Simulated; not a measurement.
# BH5S at 11 levels of theory: results, times and hardware

BH5S has 7 atoms, and is taken here as neutral and with spin multiplicity 1. A run at the CCSD(T)/def2-TZVPP level (143 basis functions) finished in 7.5 s, on 2 threads of an Arm Neoverse V1. Every run below took under ten seconds.

Neighbour distances: B–S 1.77 Å, S–H 1.34 Å, B–H 1.19 Å, H–H 0.75 Å. No bond of normal length joins BH3S and H2, which come within 3.11 Å. Single points, computed with an electronic-structure code. Hardware for each run: 2 threads of an Arm Neoverse V1.

| Method | Basis | Energy (hartree) | Correlation energy (hartree) | HOMO–LUMO gap (eV) | Wall time | Notes |
| --- | --- | --- | --- | --- | --- | --- |
| BLYP-D4 | def2-TZVPP (143 functions) | −426.02956 | – | – | 1.1 s |  |
| PBE-D4 | def2-TZVPP (143 functions) | −425.82150 | – | – | 1.0 s |  |
| B97M-V | def2-TZVPP (143 functions) | −425.95688 | – | – | 4.6 s |  |
| r²SCAN-D4 | def2-TZVPP (143 functions) | −425.99830 | – | – | 2.0 s |  |
| B3LYP-D4 | def2-TZVPP (143 functions) | −426.08664 | – | – | 1.3 s |  |
| PBE0-D4 | def2-TZVPP (143 functions) | −425.86574 | – | 7.20 | 1.2 s |  |
| ωB97M-V | def2-TZVPP (143 functions) | −425.99069 | – | – | 4.0 s |  |
| PBE-QIDH | def2-TZVPP (143 functions) | −425.77570 | – | – | 1.9 s | 6 frozen orbitals |
| MP2 | def2-QZVPP (277 functions) | −425.48414 | −0.34244 | – | 6.0 s | 6 frozen orbitals |
| RPA@PBE | def2-TZVPP (143 functions) | −425.70541 | −0.60166 | – | 1.9 s | 6 frozen orbitals |
| CCSD(T) | def2-TZVPP (143 functions) | −425.50190 | −0.37332 | – | 7.5 s | 6 frozen orbitals |

On like hardware and at like settings, PBE-QIDH/def2-TZVPP took about 1.9 times as long as PBE-D4/def2-TZVPP, RPA@PBE/def2-TZVPP about 1.9 times and CCSD(T)/def2-TZVPP about 7.5 times. No ratio to PBE-D4/def2-TZVPP is drawn for MP2/def2-QZVPP, since the runs differ in settings.

The CCSD(T)/def2-TZVPP run was launched with `dft run in.yaml --threads 2 --pin off --events-out ev --progress --plain --max-ram 4352MiB`.

Times are wall-clock times, each measured once on a shared host, where other jobs can slow it. The times of the program are those of a development build of December 2026. Unless noted, its times include a search for a lower state from other starts. Results belong to these settings; their convergence is not shown here.
